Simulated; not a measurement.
# GaBP at 12 levels of theory: results, times and hardware

GaBP has 3 atoms, and is taken here with a charge of +1 and with spin multiplicity 1. A run at the CCSDT(Q)/cc-pVDZ level (59 basis functions) finished in 96 s, on 1 thread of an Arm Neoverse V1. Every run below took under five minutes.

Neighbour distances: Ga–P 2.62 Å, Ga–B 2.07 Å, B–P 1.70 Å. Single points, computed with an electronic-structure code. Settings: cc-pVDZ (59 functions). Hardware for each run: 1 thread of an Arm Neoverse V1.

| Method | Energy (hartree) | Correlation energy (hartree) | Wall time | Notes |
| --- | --- | --- | --- | --- |
| PBE | −2290.14453 | – | 15 s | unrestricted |
| revPBE | −2290.42725 | – | 16 s | unrestricted |
| r²SCAN | −2290.56925 | – | 38 s | unrestricted |
| HF | −2288.27823 | – | 8.0 s | unrestricted |
| B3LYP | −2290.69236 | – | 12 s | unrestricted |
| PBE0 | −2290.20707 | – | 13 s | unrestricted |
| ωB97M-V | −2290.49019 | – | 44 s | unrestricted |
| B2PLYP | −2290.05181 | – | 27 s | 20 frozen orbitals; unrestricted |
| MP2 | −2288.46399 | −0.18576 | 11 s | 20 frozen orbitals; unrestricted; also forces |
| RPA@PBE | −2288.61443 | −0.38538 | 21 s | 20 frozen orbitals; unrestricted |
| CCSD(T) | −2288.52095 | −0.29395 | 6.5 s | 20 frozen orbitals |
| CCSDT(Q) | −2288.52362 | −0.24539 | 96 s | 20 frozen orbitals; unrestricted |

No ratio to PBE is drawn for the higher levels, because of different settings or searches for a lower state. ⟨S²⟩ of the unrestricted determinant reaches 1.26, against 0.00 for a pure spin state. The T1 diagnostic reaches 0.099, so coupled cluster is less dependable here than usual.

The CCSDT(Q) run was launched with `dft run in.yaml --threads 1 --pin off --events-out ev --progress --plain --max-ram 2393MiB`.

Times are wall-clock times, each measured once on a host shared with other jobs, which makes it rough. The times of the program are those of a development build of December 2026. Unless noted, its times include a search for a lower state from other starts. Results belong to these settings; their convergence is not shown here.
